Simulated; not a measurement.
# Mg2GeN3 at 2 levels of theory: results, times and hardware

The system is a crystal of composition Mg2GeN3. A run at the r²SCAN level (12 atoms, 6×6×6 k mesh) needed 40 s, on 1 thread of an Intel Xeon 6975P-C (Granite Rapids). Every run below took under five minutes.

Cell: 12 atoms, space group Cmc2_1, edges of 5.905, 5.905 and 4.973 Å, angles of 90°, 90° and 60.1°, 12.53 Å³ per atom. Single points with forces and stress, run with an electronic-structure code. Settings: a 6×6×6 k mesh; no spin polarisation. Each run used 1 thread of an Intel Xeon 6975P-C (Granite Rapids).
- PBE (plane waves to 420 eV with PAW; also bands on a path, DOS, populations and fields on a grid): 2.1 min; no gap, pressure 0.0 GPa, largest force 0.002 eV/Å
- r²SCAN (plane waves to 500 eV with PAW): 40 s; no gap, pressure −4.2 GPa, largest force 0.273 eV/Å

No ratio is drawn from the two times, since the runs differ in settings.

The r²SCAN run was launched with `dft run input.yaml --threads 1 --pin off --max-ram 2560MiB --backend cpu --events-out ev --progress --plain --runs-dir out`.

Times are wall-clock times, each measured once on a host shared with other jobs, which makes it rough. The program was a development build of December 2026, and later builds may differ in speed. Results belong to these settings; their convergence is not shown here.
